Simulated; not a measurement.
# The cost of calculations on C3H4B

C3H4B (SMILES C#CB[CH2]) has 8 atoms, and is taken here as neutral and with spin multiplicity 2. A run at the r²SCAN-D4/def2-SVP level (76 basis functions) needed 3.6 s, on 1 thread of an Intel Xeon Platinum 8175M (Skylake).

Neighbour distances: C–C 1.21 Å, B–C 1.50 to 1.51 Å, C–H 1.05 to 1.08 Å, B–H 1.17 Å. Single points, computed with an electronic-structure code. Settings: unrestricted. Each run used 1 thread of an Intel Xeon Platinum 8175M (Skylake).
- r²SCAN-D4 (def2-SVP, 76 functions; no search from other starts): 3.6 s; energy −141.25054 hartree
- HF (STO-3G, 24 functions): 0.42 s; energy −138.78505 hartree

No ratio is drawn from the two times, since the runs differ in settings. ⟨S²⟩ of the unrestricted determinant reaches 0.93, against 0.75 for a pure spin state.

The r²SCAN-D4/def2-SVP run was launched with `dft run input.yaml --threads 1 --pin off --max-ram 2610MiB --events-out events.jsonl --progress --plain --runs-dir runs`.

Each time is the wall time of a single run on a shared host, where other jobs can slow it. The times of the program are those of a development build of December 2026. Unless noted, its times include a search for a lower state from other starts. The results hold for the settings shown, and need not be converged.
